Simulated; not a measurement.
# BSiPH at 11 levels of theory: results, times and hardware

BSiPH has 4 atoms, and is taken here as neutral and with spin multiplicity 6, which need not be its ground state. A run at the CCSDT(Q)/cc-pVTZ level (112 basis functions) needed 69 s, on one NVIDIA H100 GPU and 2 threads of an AMD EPYC 7R13 (Zen 3). Every run below took under five minutes.

Neighbour distances: Si–P 2.10 Å, B–Si 1.81 Å, B–H 1.18 Å. Single points, run with an electronic-structure code.

| Method | Basis | Energy (hartree) | Correlation energy (hartree) | Wall time | Hardware | Notes |
| --- | --- | --- | --- | --- | --- | --- |
| PBE | cc-pVTZ (112 functions) | −655.68589 | – | 5.5 s | 1 × NVIDIA H100 + 2 threads, AMD EPYC 7R13 (Zen 3) | unrestricted |
| r²SCAN | cc-pVTZ (112 functions) | −655.96589 | – | 7.5 s | 1 × NVIDIA H100 + 2 threads, AMD EPYC 7R13 (Zen 3) | unrestricted |
| HF | cc-pVTZ (112 functions) | −654.72975 | – | 11 s | 1 thread, AMD EPYC 7R13 (Zen 3) | unrestricted |
| B3LYP | cc-pVTZ (112 functions) | −656.06632 | – | 3.4 s | 1 × NVIDIA H100 + 2 threads, AMD EPYC 7R13 (Zen 3) | unrestricted |
| PBE0 | cc-pVTZ (112 functions) | −655.74669 | – | 2.3 s | 1 × NVIDIA H100 + 2 threads, AMD EPYC 7R13 (Zen 3) | unrestricted |
| ωB97M-V | cc-pVTZ (112 functions) | −655.96956 | – | 8.5 s | 1 × NVIDIA H100 + 2 threads, AMD EPYC 7R13 (Zen 3) | unrestricted |
| B2PLYP | cc-pVTZ (112 functions) | −655.75317 | – | 3.7 s | 1 × NVIDIA H100 + 2 threads, AMD EPYC 7R13 (Zen 3) | 11 frozen orbitals; unrestricted |
| MP2 | cc-pVDZ (55 functions) | −654.89768 | −0.20871 | 1.0 s | 1 thread, Intel Xeon 6975P-C (Granite Rapids) | 11 frozen orbitals; restricted open-shell; no search from other starts; also forces |
| RPA@PBE | cc-pVTZ (112 functions) | −655.23081 | −0.53091 | 3.8 s | 1 × NVIDIA H100 + 2 threads, AMD EPYC 7R13 (Zen 3) | 11 frozen orbitals; unrestricted |
| CCSD(T) | cc-pVTZ (112 functions) | −655.04835 | −0.32756 | 16 s | 1 × NVIDIA H100 + 2 threads, AMD EPYC 7R13 (Zen 3) | 11 frozen orbitals; restricted open-shell |
| CCSDT(Q) | cc-pVTZ (112 functions) | −655.05164 | −0.33084 | 69 s | 1 × NVIDIA H100 + 2 threads, AMD EPYC 7R13 (Zen 3) | 11 frozen orbitals; restricted open-shell |

No ratio to PBE/cc-pVTZ is drawn for the higher levels, because of different hardware or settings or searches for a lower state. CCSDT(Q)/cc-pVTZ lies 3.29 millihartree below CCSD(T)/cc-pVTZ.

The CCSDT(Q)/cc-pVTZ run was launched with `dft run in.yaml --threads 2 --pin off --events-out ev --progress --plain --max-ram 24576MiB --backend cuda --devices 0, --max-vram 18GiB`.

Times are wall-clock times, each measured once on a host shared with other jobs, which makes it rough. Other jobs may have used the GPU too. The program was a development build of December 2026, and later builds may differ in speed. Unless noted, its times include a search for a lower state from other starts. Results belong to these settings; their convergence is not shown here.
